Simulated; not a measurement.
# What PBE and PBE0 cost for Al6S

Al6S has 7 atoms, and is taken here with a charge of −1 and with spin multiplicity 2. A run at the PBE0-D4/def2-TZVPD level (304 basis functions) needed 58 s, on 4 threads of an Arm Neoverse V2. Every run below took under a minute.

Neighbour distances: Al–S 2.45 to 2.75 Å, Al–Al 2.51 to 2.84 Å. Single points, computed with an electronic-structure code. Settings: def2-TZVPD (304 functions); unrestricted; no search from other starts. Hardware for each run: 4 threads of an Arm Neoverse V2.
- PBE-D4 (started from an earlier run): 14 s; energy −1852.03008 hartree
- LC-ωPBE (started from an earlier run): 52 s; energy −1852.25849 hartree
- PBE0-D4: 58 s; energy −1852.17000 hartree

No ratio to PBE-D4 is drawn for LC-ωPBE or PBE0-D4, because of different settings or a start from an earlier run. The highest filled level lies above zero in at least one run, where the extra charge is then held only by the finite basis. ⟨S²⟩ of the unrestricted determinant reaches 1.00, against 0.75 for a pure spin state.

The PBE0-D4 run was launched with `dft run in.yaml --threads 4 --pin off --events-out ev --progress --plain --max-ram 4787MiB`.

Times are wall-clock times, each measured once on a host shared with other jobs, which makes it rough. The times of the program are those of a development build of December 2026. Results belong to these settings; their convergence is not shown here.
